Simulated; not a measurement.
# Cs8Pb8I9Br15 at 2 levels of theory: results, times and hardware

The system is a periodic cell of composition Cs8Pb8I9Br15. A run at the HSE06 level (40 atoms, 1×1×1 shifted k mesh) took 30 s, on one NVIDIA GB300 GPU and 8 threads of an Arm Neoverse V2. Every run below took under a minute.

Cell: 40 atoms, space group P1, edges of 11.866 Å, angles of 90°, 41.77 Å³ per atom. Single point with forces, populations and analysis of states, computed with an electronic-structure code. Settings: plane waves to 420 eV with PAW; a 1×1×1 shifted k mesh; no spin polarisation; symmetry off. HSE06 took 30 s on one NVIDIA GB300 GPU and 8 threads of an Arm Neoverse V2. Result: gap 3.55 eV, largest force 0.052 eV/Å.

Starting cell: 40 atoms, space group P1, edges of 12.047 Å, angles of 90°, 43.71 Å³ per atom. Relaxation of the atoms and part of the cell, computed with an electronic-structure code. Further output: populations. Settings: plane waves to 420 eV with PAW; a 1×1×1 shifted k mesh; no spin polarisation; symmetry off. PBEsol took 43 s on one NVIDIA GB300 GPU and 8 threads of an Arm Neoverse V2. Result: relaxed volume 41.77 Å³/atom, gap 2.74 eV.

The HSE06 run was launched with `dft run in.yaml --threads 8 --pin off --max-ram 118750MiB --runs-dir r --events-out ev --progress --plain --backend cuda --devices 0,`.

Each time is the wall time of a single run on a host shared with other jobs, which makes it rough. Other jobs may have used the GPU too. The times of the program are those of a development build of December 2026. Gaps are read on the k mesh, which can miss the band edges. The results hold for the settings shown, and need not be converged.
